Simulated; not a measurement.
# VGe64: results and run times by method

The system is a supercell of composition VGe64 with a charge of −1 per cell. A run at the HSE06 level (65 atoms, 1×1×1 shifted k mesh) finished in 4.4 min, on one NVIDIA GB300 GPU and 8 threads of an Arm Neoverse V2. Every run below took under five minutes.

Cell: 65 atoms, edges of 11.351 Å, angles of 90°, 22.50 Å³ per atom. Single point with forces, populations and analysis of states, run with an electronic-structure code. Settings: plane waves to 420 eV with PAW; a 1×1×1 shifted k mesh; spin-polarised; symmetry off. HSE06 took 4.4 min on one NVIDIA GB300 GPU and 8 threads of an Arm Neoverse V2. Result: largest force 0.288 eV/Å.

At one k point in this cell, the results of HSE06 may be off.

Starting cell: 65 atoms, edges of 11.351 Å, angles of 90°, 22.50 Å³ per atom. Its atoms' positions may differ from those above. Relaxation of the atoms, run with an electronic-structure code. Further output: populations. Settings: plane waves to 420 eV with PAW; a 1×1×1 shifted k mesh; spin-polarised; symmetry off. PBEsol took 18 s on one NVIDIA GB300 GPU and 8 threads of an Arm Neoverse V2. Result: no gap, net moment 4.00 μB.

The HSE06 run was launched with `dft run in.yaml --threads 8 --pin off --max-ram 118750MiB --runs-dir r --events-out ev --progress --plain --backend cuda --devices 0,`.

Each time is the wall time of a single run on a host shared with other jobs, which makes it rough. Other jobs may have used the GPU too. The program was a development build of December 2026, and later builds may differ in speed. With spin, its times can include a search for a lower state. The 1×1×1 mesh is coarse, and a denser one would cost more. The results hold for the settings shown, and need not be converged.
